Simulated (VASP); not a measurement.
How long does HSE06 take for Hf2GaCNO2?

The system is an interface cell of composition Hf2GaCNO2. A run at the HSE06 level (7 atoms, 6×6×1 k mesh) finished in 49 min in VASP, with 4 MPI ranks on an Intel Xeon Platinum 8375C (Ice Lake).

Cell: 7 atoms, edges of 3.215, 3.215 and 22.780 Å, angles of 90°, 90° and 120°. Single points with forces and stress, run with VASP 6.6.1. Settings: no spin polarisation.

Method        Basis                               k mesh   Gap (eV)  Largest force (eV/Å)  Wall time  Hardware                                           Notes
PBE           PAW (C, Ga_d, Hf_pv, N, O), 520 eV  12×12×1  0.85      0.166                 2.9 min    1 MPI rank, Intel Xeon Platinum 8375C (Ice Lake)
r²SCAN+rVV10  PAW (C, Ga_d, Hf_pv, N, O), 580 eV  12×12×1  1.11      0.186                 28 min     1 MPI rank, Intel Xeon                             also fields on a grid
HSE06         PAW (C, Ga_d, Hf_pv, N, O), 520 eV  6×6×1    1.63      0.389                 49 min     4 MPI ranks, Intel Xeon Platinum 8375C (Ice Lake)  also fields on a grid

No ratio to PBE is drawn for r²SCAN+rVV10 or HSE06, since the runs differ in hardware and settings. The times of r²SCAN+rVV10 and HSE06 include a first step with PBE, which took 7.4 min and 37 s.

Each step of the HSE06 run was launched with:
    mpirun -np 4 vasp_std > vasp.out

Each time is the wall time of a single run on a shared host, where other jobs can slow it. Gaps lie between the cell's highest filled and lowest empty level on the k mesh. The results hold for the settings shown, and need not be converged.
